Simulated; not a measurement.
# How long does CCSD(T) take for CKO2?

CKO2 (SMILES O=C=O.[K+]) has 4 atoms, and is taken here with a charge of +1 and with spin multiplicity 1. A run at the CCSD(T)/def2-TZVPPD level (153 basis functions) needed 25 s, on 2 threads of an Arm Neoverse V1. Every run below took under a minute.

Neighbour distances: C–O 1.14 to 1.17 Å. No bond of normal length joins K and CO2, which come within 3.37 Å. Single points, run with an electronic-structure code. Settings: def2-TZVPPD (153 functions). Each one ran with 2 threads of an Arm Neoverse V1.
- PBE-D4: 2.0 s; energy −788.01936 hartree
- r²SCAN-D4: 3.6 s; energy −788.30457 hartree
- B3LYP-D4: 2.7 s; energy −788.44499 hartree
- PBE0-D4: 2.8 s; energy −788.05740 hartree, HOMO–LUMO gap 8.91 eV
- ωB97M-V: 8.0 s; energy −788.35822 hartree
- CCSD(T) (8 frozen orbitals): 25 s; energy −787.51709 hartree, correlation energy −0.78386 hartree

At the same numerical settings on the same kind of machine, r²SCAN-D4 took about 1.8 times as long as PBE-D4, ωB97M-V about 4.1 times and CCSD(T) about 13 times.

The CCSD(T) run was launched with `dft run in.yaml --threads 2 --pin off --events-out ev --progress --plain --max-ram 5222MiB`.

Each time is the wall time of a single run on a shared host, where other jobs can slow it. The times of the program are those of a development build of December 2026. Unless noted, its times include a search for a lower state from other starts. Results belong to these settings; their convergence is not shown here.
